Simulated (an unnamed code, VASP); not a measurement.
# H2SO4 at 2 levels of theory: results, times and hardware

The system is a periodic cell of composition H2SO4. A run at the r²SCAN level (28 atoms, 3×5×3 k mesh) needed 14 min in VASP, with 1 MPI rank on an Intel Xeon 6975P-C (Granite Rapids).

Starting cell: 28 atoms, space group P2_1/c, edges of 7.695, 4.559 and 8.378 Å, angles of 90°, 107.4° and 90°, 10.02 Å³ per atom. Relaxation of the atoms, run with the unnamed code. Further output: populations and field gradients. Settings: plane waves to 420 eV with PAW; a 3×5×3 k mesh; no spin polarisation; PBE. Result: gap 6.22 eV.

Cell: 28 atoms, space group P2_1/c, edges of 7.695, 4.559 and 8.378 Å, angles of 90°, 107.4° and 90°, 10.02 Å³ per atom. Single point with forces, stress and field gradients, computed with VASP 6.6.1. Settings: plane waves to 520 eV with PAW (H, O, S); a 3×5×3 k mesh; no spin polarisation. r²SCAN took 14 min with 1 MPI rank on an Intel Xeon 6975P-C (Granite Rapids). Result: gap 6.83 eV, pressure −3.7 GPa, largest force 1.057 eV/Å.

The forces show that the atoms are well away from equilibrium. The time of r²SCAN includes a first step with PBE, which took 3.6 min. A busy host probably lengthened the run of r²SCAN.

Each step of the r²SCAN run was launched with `mpirun -np 1 vasp_std > vasp.out`.

Each time is the wall time of a single run on a host shared with other jobs, which makes it rough. Gaps are read on the k mesh, which can miss the band edges. Results belong to these settings; their convergence is not shown here.
